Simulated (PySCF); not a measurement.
# C8H23N3Si: results and run times by method

C8H23N3Si (SMILES CCN[Si](CC)(NCC)NCC) has 35 atoms, and is taken here as neutral and with spin multiplicity 1. An NMR calculation at the PBE0/pcSseg-1 level (326 basis functions) finished in 86 s in PySCF, on 2 threads of an Intel Xeon 6975P-C (Granite Rapids). Every run below took under five minutes.

Neighbour distances include: Si–N 1.73 to 1.74 Å, Si–C 1.88 Å, C–N 1.44 to 1.45 Å, C–C 1.52 to 1.53 Å. NMR calculations, computed with PySCF 2.14.0 (with in-house routines). Settings: pcSseg-1 (326 functions); density fitting. Hardware for each run: 2 threads of an Intel Xeon 6975P-C (Granite Rapids).
- KT2: 85 s; mean C shielding 156.4 ppm, mean H shielding 29.82 ppm, HOMO–LUMO gap 4.92 eV
- PBE0 (also fields on a grid): 86 s; mean C shielding 159.2 ppm, mean H shielding 30.00 ppm, HOMO–LUMO gap 7.14 eV

No ratio is drawn from the two times, since the runs differ in settings.

Times are wall-clock times, each measured once on a shared host, where other jobs can slow it. The results hold for the settings shown, and need not be converged.
